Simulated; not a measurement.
# Timings for C18N12: PBE, PBE0 and more

C18N12 has 30 atoms, and is taken here with a charge of −1 and with spin multiplicity 2. A run at the PBE0-D4/def2-TZVP level (930 basis functions) needed 52 s, on one NVIDIA H100 GPU and 4 threads of an AMD EPYC 7R13 (Zen 3). Every run below took under a minute.

Neighbour distances: C–N 1.16 to 1.34 Å, C–C 1.42 to 1.46 Å. Single points, computed with an electronic-structure code. Settings: def2-TZVP (930 functions); unrestricted; no search from other starts; density fitting. Hardware for each run: one NVIDIA H100 GPU and 4 threads of an AMD EPYC 7R13 (Zen 3).

| Method | Energy (hartree) | Wall time | Notes |
| --- | --- | --- | --- |
| BLYP-D4 | −1343.22868 | 9.1 s | started from an earlier run |
| PBE-D4 | −1341.94109 | 8.6 s | started from an earlier run |
| PBE0-D4 | −1341.89933 | 52 s |  |

No ratio to PBE-D4 is drawn for PBE0-D4, since the runs differ in settings.

The PBE0-D4 run was launched with `dft run in.yaml --threads 4 --pin off --events-out ev --progress --plain --max-ram 46080MiB --backend cuda --devices 0, --max-vram 37GiB`.

Each time is the wall time of a single run on a host shared with other jobs, which makes it rough. Other jobs may have used the GPU too. The program was a development build of December 2026, and later builds may differ in speed. Results belong to these settings; their convergence is not shown here.
